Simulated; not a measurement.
# CH3BClFO at 12 levels of theory: results, times and hardware

CH3BClFO (SMILES BOC(F)Cl) has 8 atoms, and is taken here as neutral and with spin multiplicity 1. A run at the CCSD(T)/def2-TZVPP level (208 basis functions) needed 2.7 min, on 2 threads of an Arm Neoverse V1. Every run below took under five minutes.

Neighbour distances include: C–Cl 1.77 Å, C–F 1.34 Å, C–O 1.37 Å, B–O 1.36 Å. Single points, run with an electronic-structure code. Each run used 2 threads of an Arm Neoverse V1.

| Method | Basis | Energy (hartree) | Correlation energy (hartree) | HOMO–LUMO gap (eV) | Dipole (D) | Wall time | Notes |
| --- | --- | --- | --- | --- | --- | --- | --- |
| LDA | def2-TZVPP (208 functions) | −696.86223 | – | 5.48 | – | 1.6 s |  |
| BLYP-D4 | def2-TZVPP (208 functions) | −700.12469 | – | 5.62 | – | 3.2 s |  |
| B97M-V | def2-TZVPP (208 functions) | −699.99514 | – | 6.35 | – | 14 s |  |
| r²SCAN-D4 | def2-TZVPP (208 functions) | −700.01675 | – | 6.35 | 1.68 | 7.0 s | also forces |
| HF | def2-TZVPP (208 functions) | −698.24054 | – | – | – | 1.6 s |  |
| HSE06-D4 | def2-TZVPP (208 functions) | −699.73972 | – | 7.32 | – | 4.4 s |  |
| PBE0-D4 | def2-TZVPP (208 functions) | −699.75898 | – | 8.11 | – | 4.0 s |  |
| r²SCAN0-D4 | def2-TZVPP (208 functions) | −699.98306 | – | 8.57 | – | 7.5 s |  |
| B2PLYP | def2-TZVPP (208 functions) | −699.87399 | – | – | – | 7.5 s | 9 frozen orbitals |
| MP2 | def2-QZVPP (388 functions) | −699.27950 | −1.01520 | – | – | 28 s | 9 frozen orbitals |
| RPA@PBE | def2-TZVPP (208 functions) | −699.66651 | −1.48716 | – | – | 7.5 s | 9 frozen orbitals |
| CCSD(T) | def2-TZVPP (208 functions) | −699.24608 | −1.00554 | – | – | 2.7 min | 9 frozen orbitals |

At the same numerical settings on the same kind of machine, B2PLYP/def2-TZVPP took about 4.6 times as long as LDA/def2-TZVPP, RPA@PBE/def2-TZVPP about 4.6 times and CCSD(T)/def2-TZVPP about 97 times. No ratio to LDA/def2-TZVPP is drawn for r²SCAN-D4/def2-TZVPP or MP2/def2-QZVPP, since the runs differ in settings.

The CCSD(T)/def2-TZVPP run was launched with `dft run in.yaml --threads 2 --pin off --events-out ev --progress --plain --max-ram 4352MiB`.

Each time is the wall time of a single run on a host shared with other jobs, which makes it rough. The times of the program are those of a development build of December 2026. Unless noted, its times include a search for a lower state from other starts. Results belong to these settings; their convergence is not shown here.
